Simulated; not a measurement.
# Timings for B2H3SCl: PBE, CCSD(T) and more

B2H3SCl has 7 atoms, and is taken here with a charge of +1 and with spin multiplicity 2. A run at the CCSD(T)/def2-TZVPP level (188 basis functions) finished in 7.6 min, on 2 threads of an Intel Xeon Platinum 8581C (Emerald Rapids). Every run below took under ten minutes.

Neighbour distances include: B–Cl 1.75 Å, B–S 1.77 Å, B–B 1.67 Å, S–H 1.34 Å. Single points, run with an electronic-structure code. Settings: unrestricted. Each run used 2 threads of an Intel Xeon Platinum 8581C (Emerald Rapids).

| Method | Basis | Energy (hartree) | Correlation energy (hartree) | Wall time | Notes |
| --- | --- | --- | --- | --- | --- |
| PBE-D4 | def2-TZVPP (188 functions) | −909.17191 | – | 6.5 s |  |
| r²SCAN-D4 | def2-TZVPP (188 functions) | −909.51674 | – | 14 s |  |
| B3LYP-D4 | def2-TZVPP (188 functions) | −909.65477 | – | 13 s |  |
| PBE0-D4 | def2-TZVPP (188 functions) | −909.24104 | – | 11 s |  |
| ωB97M-V | def2-TZVPP (188 functions) | −909.51764 | – | 24 s |  |
| B2PLYP | def2-TZVPP (188 functions) | −909.28718 | – | 10 s | 12 frozen orbitals |
| MP2 | def2-QZVPP (344 functions) | −908.46088 | −0.55643 | 52 s | 12 frozen orbitals |
| CCSD(T) | def2-TZVPP (188 functions) | −908.47939 | −0.60095 | 7.6 min | 12 frozen orbitals |

No ratio to PBE-D4/def2-TZVPP is drawn for the higher levels, because of different settings or searches for a lower state. The T1 diagnostic reaches 0.090, so coupled cluster is less dependable here than usual.

The CCSD(T)/def2-TZVPP run was launched with `dft run in.yaml --threads 2 --pin off --events-out ev --progress --plain --max-ram 4352MiB`.

Each time is the wall time of a single run on a shared host, where other jobs can slow it. The program was a development build of December 2026, and later builds may differ in speed. Unless noted, its times include a search for a lower state from other starts. Results belong to these settings; their convergence is not shown here.
